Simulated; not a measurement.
# Timings for C4H16HfO8Si: PBE, CCSD(T) and more

C4H16HfO8Si has 30 atoms, and is taken here as neutral and with spin multiplicity 1. A run at the CCSD(T)/def2-SVP level (281 basis functions) took 21 s, on one NVIDIA H100 GPU and 4 threads of an AMD EPYC 7R13 (Zen 3). Every run below took under a minute.

Neighbour distances include: Hf–O 1.92 to 2.20 Å, Si–O 1.64 to 1.66 Å, C–O 1.38 to 1.39 Å, Hf–H 2.33 Å. The geometry comes from a search for a transition state. Single points, run with an electronic-structure code. Settings: core potential. Hardware for each run: one NVIDIA H100 GPU and 4 threads of an AMD EPYC 7R13 (Zen 3).

| Method | Basis | Energy (hartree) | Dipole (D) | Wall time | Notes |
| --- | --- | --- | --- | --- | --- |
| LDA | def2-TZVPP | −1095.11649 | 3.35 | 3.9 s | also forces |
| PBE-D4 | def2-TZVPP | −1101.20051 | 3.15 | 4.3 s | also forces |
| B97M-V | def2-TZVPP | −1101.91771 | 2.98 | 7.0 s | also forces |
| r²SCAN-D4 | def2-TZVPP | −1101.78935 | 3.15 | 5.2 s | also forces |
| B3LYP-D4 | def2-TZVPP | −1102.25887 | 3.21 | 4.6 s | also forces |
| PBE0-D4 | def2-TZVPP | −1101.21092 | 3.17 | 4.4 s | also forces |
| ωB97M-V | def2-TZVPP | −1101.81049 | 3.14 | 8.0 s | also forces |
| PBE-QIDH | def2-TZVPP | −1100.93832 | – | 7.9 s |  |
| MP2 | def2-TZVPP | −1099.98858 | – | 3.8 s |  |
| CCSD(T) | def2-SVP (281 functions) | −1098.40426 | – | 21 s |  |

No ratio to PBE-D4/def2-TZVPP is drawn for the higher levels, because of different settings or a GPU on a shared host.

Times are wall-clock times, each measured once on a shared host, where other jobs can slow it. Other jobs may have used the GPU too. The times of the program are those of a development build of December 2026. Unless noted, its times include a search for a lower state from other starts. Results belong to these settings; their convergence is not shown here.
